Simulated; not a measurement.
# Timings for Ba4MgRe2CoO12: PBE and r²SCAN

The system is a periodic cell of composition Ba4MgRe2CoO12. A run at the r²SCAN level (20 atoms, 7×7×4 k mesh) needed 50 min, on 2 threads of an Intel Xeon at 2.5 GHz (Skylake/Cascade Lake).

Cell: 20 atoms, edges of 5.853, 5.853 and 10.264 Å, angles of 106.6°, 106.6° and 60°, 14.37 Å³ per atom. Single points with forces, stress, populations and field gradients, computed with an electronic-structure code. Settings: a 7×7×4 k mesh; spin-polarised. Each run used 2 threads of an Intel Xeon at 2.5 GHz (Skylake/Cascade Lake).

| Method | Basis | Gap (eV) | Pressure (GPa) | Largest force (eV/Å) | Net moment (μB) | Wall time |
| --- | --- | --- | --- | --- | --- | --- |
| PBE | PAW, 420 eV | none | −2.9 | 0.471 | 2.91 | 13 min |
| r²SCAN | PAW, 500 eV | 0.03 | −6.5 | – | 3.01 | 50 min |

No cost ratio is given, since the runs differ in settings.

The r²SCAN run was launched with `dft run input.yaml --threads 2 --pin off --max-ram 5120MiB --backend cpu --events-out ev --progress --plain --runs-dir out`.

Times are wall-clock times, each measured once on a host shared with other jobs, which makes it rough. The times of the program are those of a development build of December 2026. With spin, its times can include a search for a lower state. Gaps are read on the k mesh, which can miss the band edges. The results hold for the settings shown, and need not be converged.
